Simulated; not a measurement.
# YV6Sn6: results and run times by method

The system is a crystal of composition YV6Sn6. A relaxation of cell and atoms at the r²SCAN level (13 atoms, 9×9×4 k mesh) finished in 79 s, on 4 threads of an Intel Xeon 6975P-C (Granite Rapids).

Starting cell: 13 atoms, space group P6/mmm, edges of 5.507, 5.507 and 9.264 Å, angles of 90°, 90° and 120°, 18.71 Å³ per atom. Relaxations of cell and atoms, run with an electronic-structure code. Settings: a 9×9×4 k mesh; no spin polarisation. Each one ran with 4 threads of an Intel Xeon 6975P-C (Granite Rapids).

| Method | Basis | Relaxed volume (Å³/atom) | Gap (eV) | Wall time |
| --- | --- | --- | --- | --- |
| PBE-D3(BJ) | PAW, 420 eV | 18.00 | none | 48 s |
| PBEsol | PAW, 420 eV | 17.99 | none | 85 s |
| r²SCAN | PAW, 500 eV | 18.42 | none | 79 s |

No ratio to PBE-D3(BJ) is drawn for r²SCAN, since the runs differ in settings.

The r²SCAN run was launched with `dft run input.yaml --threads 4 --pin off --max-ram 10240MiB --backend cpu --events-out ev --progress --plain --runs-dir out`.

Each time is the wall time of a single run on a host shared with other jobs, which makes it rough. The times of the program are those of a development build of December 2026. Results belong to these settings; their convergence is not shown here.
